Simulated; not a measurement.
# Timings for C2H7AlO2: PBE and PBE0

C2H7AlO2 (SMILES OC[CH](O)[AlH2]) has 12 atoms, and is taken here as neutral and with spin multiplicity 1. A geometry optimisation at the PBE0/STO-3G level (36 basis functions) finished in 37 s, on 1 thread of an Arm Neoverse V2. Every run below took under a minute.

Neighbour distances at the start include: Al–C 2.03 Å, C–O 1.36 to 1.41 Å, C–C 1.51 Å, Al–H 1.56 to 1.63 Å. Geometry optimisations, computed with an electronic-structure code.
- PBE-D4 (def2-SVP, 109 functions): 36 s on 4 threads of an Arm Neoverse V1; energy −472.61635 hartree, dipole 3.40 D
- PBE0 (STO-3G, 36 functions): 37 s on 1 thread of an Arm Neoverse V2; energy −466.94264 hartree, dipole 2.75 D

No ratio is drawn from the two times, since the runs differ in hardware and settings.

The PBE0/STO-3G run was launched with `dft run input.yaml --threads 1 --pin off --max-ram 2048MiB --backend cpu --events-out ev --progress --plain --runs-dir out`.

Each time is the wall time of a single run on a shared host, where other jobs can slow it. The program was a development build of December 2026, and later builds may differ in speed. Unless noted, its times include a search for a lower state from other starts. Results belong to these settings; their convergence is not shown here.
